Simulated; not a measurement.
# The cost of calculations on C2H9AlSn

C2H9AlSn (SMILES [CH3][AlH][CH2][SnH3]) has 13 atoms, and is taken here as neutral and with spin multiplicity 1. A run at the CCSD(T)/def2-TZVPP level (280 basis functions) took 3.8 min, on 4 threads of an Arm Neoverse V2.

Neighbour distances include: Sn–C 2.15 Å, Al–C 1.94 to 1.95 Å, Sn–H 1.71 to 1.72 Å, Al–H 1.59 Å. Single points, computed with an electronic-structure code. Settings: core potential. Each run used 4 threads of an Arm Neoverse V2.

| Method | Basis | Energy (hartree) | Correlation energy (hartree) | HOMO–LUMO gap (eV) | Dipole (D) | Wall time | Notes |
| --- | --- | --- | --- | --- | --- | --- | --- |
| LDA | def2-TZVPP (280 functions) | −536.17202 | – | 4.65 | – | 1.4 s |  |
| BLYP-D4 | def2-TZVPP (280 functions) | −538.27739 | – | 4.73 | – | 2.3 s |  |
| B97M-V | def2-TZVPP (280 functions) | −538.32795 | – | 5.25 | – | 10 s |  |
| r²SCAN-D4 | def2-TZVPP (280 functions) | −538.37390 | – | 5.34 | 1.11 | 5.0 s | also forces |
| HSE06-D4 | def2-TZVPP (280 functions) | −538.15064 | – | 5.95 | – | 3.5 s |  |
| PBE0-D4 | def2-TZVPP (280 functions) | −538.16489 | – | 6.71 | – | 3.2 s |  |
| ωB97X-V | def2-TZVPP (280 functions) | −538.29343 | – | 10.86 | – | 8.5 s |  |
| B2PLYP | def2-TZVPP (280 functions) | −537.95960 | – | – | – | 6.0 s | 11 frozen orbitals |
| MP2 | def2-QZVPP (536 functions) | −537.29344 | −1.02152 | – | – | 22 s | 11 frozen orbitals |
| RPA@PBE | def2-TZVPP (280 functions) | −537.50136 | −1.29631 | – | – | 7.0 s | 11 frozen orbitals |
| CCSD(T) | def2-TZVPP (280 functions) | −537.11392 | −0.85496 | – | – | 3.8 min | 11 frozen orbitals |

On like hardware and at like settings, B2PLYP/def2-TZVPP took about 4.5 times as long as LDA/def2-TZVPP, RPA@PBE/def2-TZVPP about 5.2 times and CCSD(T)/def2-TZVPP about 170 times. No ratio to LDA/def2-TZVPP is drawn for r²SCAN-D4/def2-TZVPP or MP2/def2-QZVPP, since the runs differ in settings.

The CCSD(T)/def2-TZVPP run was launched with `dft run in.yaml --threads 4 --pin off --events-out ev --progress --plain --max-ram 10444MiB`.

Times are wall-clock times, each measured once on a shared host, where other jobs can slow it. The program was a development build of December 2026, and later builds may differ in speed. Unless noted, its times include a search for a lower state from other starts. The results hold for the settings shown, and need not be converged.
